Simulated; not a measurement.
# TiB63N64: results and run times by method

The system is a supercell of composition TiB63N64. A run at the r²SCAN level (128 atoms, 1×1×1 shifted k mesh) took 6.5 s, on one NVIDIA H100 GPU and 4 threads of an AMD EPYC 7R13 (Zen 3). Every run below took under a minute.

Cell: 128 atoms, edges of 9.953, 9.953 and 12.991 Å, angles of 90°, 90° and 120°, 8.71 Å³ per atom. Single points with forces, run with an electronic-structure code. Settings: spin-polarised; total moment held. Each run used one NVIDIA H100 GPU and 4 threads of an AMD EPYC 7R13 (Zen 3).
- PBE (plane waves to 420 eV with PAW (an earlier set); 2×2×2 shifted mesh; started from an earlier run; also populations, field gradients and analysis of states): 24 s; gap 0.32 eV, largest force 0.061 eV/Å, net moment 1.00 μB
- r²SCAN (plane waves to 500 eV with PAW (an earlier set); 1×1×1 shifted mesh): 6.5 s; gap 0.71 eV, largest force 0.231 eV/Å, net moment 1.00 μB

No ratio is drawn from the two times, since the runs differ in settings.

Each time is the wall time of a single run on a shared host, where other jobs can slow it. Other jobs may have used the GPU too. The times of the program are those of a development build of December 2026. With spin, its times can include a search for a lower state. Gaps lie between the cell's highest filled and lowest empty level on the k mesh. The 1×1×1 mesh is coarse, and a denser one would cost more. Some runs may not have reached the lowest state. Results belong to these settings; their convergence is not shown here.
